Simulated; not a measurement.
# The cost of calculations on C3Nb3

C3Nb3 has 6 atoms, and is taken here as neutral and with spin multiplicity 2. A run at the MP2/def2-TZVP level (213 basis functions) took 10 s, on 4 threads of an Arm Neoverse V2, building on an earlier run. Every run below took under five minutes.

Neighbour distances: Nb–Nb 2.49 to 2.76 Å, Nb–C 1.87 to 2.12 Å, C–C 1.31 Å. Single points, run with an electronic-structure code. Settings: unrestricted; no search from other starts. Each run used 4 threads of an Arm Neoverse V2.

| Method | Basis | Energy (hartree) | Correlation energy (hartree) | Dipole (D) | Wall time | Notes |
| --- | --- | --- | --- | --- | --- | --- |
| LDA | def2-TZVP (213 functions) | −283.77327 | – | – | 4.0 s | core potential; started from an earlier run |
| PBE-D4 | def2-TZVP (213 functions) | −285.06740 | – | 4.17 | 8.5 s | core potential; started from an earlier run; also forces |
| B97M-V | def2-TZVP (213 functions) | −285.11933 | – | – | 30 s | core potential; started from an earlier run |
| r²SCAN-D4 | def2-TZVP (213 functions) | −285.12991 | – | – | 44 s | core potential; started from an earlier run |
| HF | STO-3G (96 functions) | −11259.99753 | – | – | 11 s |  |
| PBE0-D4 | def2-TZVP (213 functions) | −284.91661 | – | – | 28 s | core potential; started from an earlier run |
| ωB97X-V | def2-TZVP (213 functions) | −284.86599 | – | – | 95 s | core potential; started from an earlier run |
| MP2 | def2-TZVP (213 functions) | −284.05362 | −1.58862 | – | 10 s | 3 frozen orbitals; core potential; started from an earlier run |

No ratio to PBE-D4/def2-TZVP is drawn for the higher levels, since the runs differ in settings. ⟨S²⟩ of the unrestricted determinant reaches 4.13, against 0.75 for a pure spin state.

The MP2/def2-TZVP run was launched with `dft run in.yaml --threads 4 --pin off --events-out ev --progress --plain --max-ram 4787MiB`.

Each time is the wall time of a single run on a host shared with other jobs, which makes it rough. The program was a development build of December 2026, and later builds may differ in speed. Results belong to these settings; their convergence is not shown here.
